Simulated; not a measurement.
# C6H8OS: results and run times by method

C6H8OS (SMILES C#CC1(S)CCOC1) has 16 atoms, and is taken here as neutral and with spin multiplicity 1. A run at the r²SCAN-D4/def2-SVP level (156 basis functions) needed 6.6 s, on 2 threads of an Intel Xeon at 2.5 GHz (Skylake/Cascade Lake).

Neighbour distances include: C–S 1.86 Å, C–O 1.40 to 1.42 Å, C–C 1.20 to 1.54 Å, S–H 1.33 Å. Single points, run with an electronic-structure code. Each run used 2 threads of an Intel Xeon at 2.5 GHz (Skylake/Cascade Lake).
- r²SCAN-D4 (def2-SVP, 156 functions; no search from other starts): 6.6 s; energy −706.21686 hartree, HOMO–LUMO gap 5.19 eV
- HF (STO-3G, 52 functions): 1.2 s; energy −696.03407 hartree

No cost ratio is given, since the runs differ in settings.

The r²SCAN-D4/def2-SVP run was launched with `dft run input.yaml --threads 2 --pin off --max-ram 5220MiB --events-out events.jsonl --progress --plain --runs-dir runs`.

Times are wall-clock times, each measured once on a host shared with other jobs, which makes it rough. The program was a development build of December 2026, and later builds may differ in speed. Unless noted, its times include a search for a lower state from other starts. The results hold for the settings shown, and need not be converged.
